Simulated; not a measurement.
The cost of calculations on C5H9NSi2

C5H9NSi2 (SMILES [SiH3]c1cccnc1[SiH3]) has 17 atoms, and is taken here as neutral and with spin multiplicity 1. A run at the CCSD(T)/def2-SVP level (165 basis functions) needed 2.4 min, on 2 threads of an Intel Xeon at 2.5 GHz (Skylake/Cascade Lake). Every run below took under five minutes.

Neighbour distances include: Si–C 1.89 to 1.90 Å, C–N 1.33 to 1.35 Å, C–C 1.39 to 1.42 Å, Si–H 1.49 to 1.50 Å. Single points, run with an electronic-structure code. Each one ran with 2 threads of an Intel Xeon at 2.5 GHz (Skylake/Cascade Lake).

Method   Basis                       Energy (hartree)  Correlation energy (hartree)  Wall time  Notes
MP2      def2-TZVPP (396 functions)  −828.22190        −1.23444                      72 s       16 frozen orbitals
CCSD(T)  def2-SVP (165 functions)    −827.63523        −1.12360                      2.4 min    16 frozen orbitals

No cost ratio is given, since the runs differ in settings.

Another geometry was used too. Neighbour distances include: Si–C 1.89 Å, C–N 1.32 to 1.33 Å, C–C 1.38 to 1.40 Å, Si–H 1.46 to 1.47 Å. Single point, computed with an electronic-structure code. Settings: def2-SVP (165 functions); no search from other starts. r²SCAN-D4 took 9.3 s on 2 threads of an Intel Xeon at 2.5 GHz (Skylake/Cascade Lake). Result: energy −829.09631 hartree, HOMO–LUMO gap 4.03 eV.

The CCSD(T)/def2-SVP run was launched with:
    dft run input.yaml --threads 2 --pin off --max-ram 5220MiB --events-out events.jsonl --progress --plain --runs-dir runs

Each time is the wall time of a single run on a host shared with other jobs, which makes it rough. The program was a development build of December 2026, and later builds may differ in speed. Unless noted, its times include a search for a lower state from other starts. Results belong to these settings; their convergence is not shown here.
